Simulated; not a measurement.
What PBE and CCSD(T) cost for C2H3BCl

C2H3BCl (SMILES [CH-]=CBCl) has 7 atoms, and is taken here with a charge of −1 and with spin multiplicity 1. A run at the CCSD(T)/def2-TZVPPD level (213 basis functions) took 77 s, on 2 threads of an Arm Neoverse V2. Every run below took under five minutes.

Neighbour distances include: B–Cl 1.82 Å, C–C 1.38 Å, B–C 1.49 Å, C–H 1.10 to 1.11 Å. Single points, run with an electronic-structure code. Settings: def2-TZVPPD (213 functions). Hardware for each run: 2 threads of an Arm Neoverse V2.

Method     Energy (hartree)  Correlation energy (hartree)  HOMO–LUMO gap (eV)  Wall time  Notes
PBE-D4     −562.76409        –                             –                   3.1 s
r²SCAN-D4  −562.99812        –                             –                   5.5 s
B3LYP-D4   −563.13183        –                             –                   4.0 s
PBE0-D4    −562.81180        –                             3.23                3.5 s
ωB97M-V    −563.02515        –                             –                   11 s
CCSD(T)    −562.36416        −0.68885                      –                   77 s       8 frozen orbitals

With matching settings and hardware, r²SCAN-D4 took about 1.8 times as long as PBE-D4, ωB97M-V about 3.6 times and CCSD(T) about 25 times.

The CCSD(T) run was launched with:
    dft run in.yaml --threads 2 --pin off --events-out ev --progress --plain --max-ram 4352MiB

Each time is the wall time of a single run on a host shared with other jobs, which makes it rough. The times of the program are those of a development build of December 2026. Unless noted, its times include a search for a lower state from other starts. Results belong to these settings; their convergence is not shown here.
